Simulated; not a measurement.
How long does CCSDT(Q) take for CFGa?

CFGa has 3 atoms, and is taken here as neutral and with spin multiplicity 3, which need not be its ground state. A run at the CCSDT(Q)/cc-pVDZ level (55 basis functions) took 59 s, on 1 thread of an Arm Neoverse V1. Every run below took under five minutes.

Neighbour distances: Ga–C 1.97 Å, C–F 1.29 Å. Single points, run with an electronic-structure code.

Method    Basis                       Energy (hartree)  Correlation energy (hartree)  Wall time  Hardware                                            Notes
LDA       cc-pVDZ (55 functions)      −2058.62674       –                             0.81 s     1 thread, Arm Neoverse V1                           unrestricted
PBE       cc-pVDZ (55 functions)      −2062.21756       –                             1.4 s      1 thread, Arm Neoverse V1                           unrestricted
r²SCAN    cc-pVDZ (55 functions)      −2062.57132       –                             4.6 s      1 thread, Arm Neoverse V1                           unrestricted
HF        cc-pVDZ (55 functions)      −2060.42906       –                             1.8 s      1 thread, Arm Neoverse V1                           unrestricted
B3LYP     cc-pVDZ (55 functions)      −2062.69823       –                             2.4 s      1 thread, Arm Neoverse V1                           unrestricted
PBE0      cc-pVDZ (55 functions)      −2062.25229       –                             2.6 s      1 thread, Arm Neoverse V1                           unrestricted
ωB97M-V   cc-pVDZ (55 functions)      −2062.50658       –                             11 s       1 thread, Arm Neoverse V1                           unrestricted
B2PLYP    cc-pVDZ (55 functions)      −2062.11698       –                             3.1 s      1 thread, Arm Neoverse V1                           16 frozen orbitals; unrestricted
RPA@PBE   cc-pVDZ (55 functions)      −2060.90953       −0.53321                      3.6 s      1 thread, Arm Neoverse V1                           16 frozen orbitals; unrestricted
CCSD(T)   cc-pVDZ (55 functions)      −2060.77692       −0.34786                      6.5 s      1 thread, Arm Neoverse V1                           16 frozen orbitals; unrestricted
CCSD(T)   def2-TZVPP (110 functions)  −2060.95458       −0.44981                      7.5 s      1 × NVIDIA H100 + 2 threads, AMD EPYC 7R13 (Zen 3)  16 frozen orbitals; restricted open-shell
BCCD(T)   cc-pVDZ (55 functions)      −2060.77726       −0.34820                      7.5 s      1 thread, Arm Neoverse V1                           16 frozen orbitals; unrestricted
CCSDT(Q)  cc-pVDZ (55 functions)      −2060.77943       −0.35036                      59 s       1 thread, Arm Neoverse V1                           16 frozen orbitals; unrestricted

No ratio to PBE/cc-pVDZ is drawn for the higher levels, because of different hardware or settings or searches for a lower state. ⟨S²⟩ of the unrestricted determinant reaches 2.15, against 2.00 for a pure spin state. CCSDT(Q)/cc-pVDZ lies 2.51 millihartree below CCSD(T)/cc-pVDZ.

The CCSDT(Q)/cc-pVDZ run was launched with:
    dft run in.yaml --threads 1 --pin off --events-out ev --progress --plain --max-ram 2393MiB

Times are wall-clock times, each measured once on a shared host, where other jobs can slow it. Other jobs may have used the GPU too. The program was a development build of December 2026, and later builds may differ in speed. Unless noted, its times include a search for a lower state from other starts. Results belong to these settings; their convergence is not shown here.
